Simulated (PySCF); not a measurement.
# How long does PBE0 take for CH5NPS?

CH5NPS (SMILES N=C=S.[PH4+]) has 9 atoms, and is taken here with a charge of +1 and with spin multiplicity 1. An NMR calculation at the PBE0/pcSseg-2 level (228 basis functions) finished in 30 s in PySCF, on 1 thread of an Arm Neoverse V1. Every run below took under a minute.

Neighbour distances: C–S 1.60 Å, C–N 1.18 Å, P–H 1.40 to 1.41 Å, N–H 1.00 Å. No bond of normal length joins CHNS and PH4, which come within 3.00 Å. TDDFT calculation with polarisability, computed with PySCF 2.14.0 (with in-house routines). Settings: def2-SVPD (131 functions); density fitting. CAM-B3LYP (6 singlets and 2 triplets) took 13 s on 1 thread of an Arm Neoverse V1. Result: lowest singlet excitation 4.87 eV, HOMO–LUMO gap 8.52 eV.

The geometry is the same as above. NMR calculation with field gradients, computed with PySCF 2.14.0 (with in-house routines). Settings: pcSseg-2 (228 functions); density fitting. PBE0 took 30 s on 1 thread of an Arm Neoverse V1. Result: mean C shielding 44.6 ppm, mean H shielding 25.24 ppm, HOMO–LUMO gap 6.16 eV.

Each time is the wall time of a single run on a host shared with other jobs, which makes it rough. The results hold for the settings shown, and need not be converged.
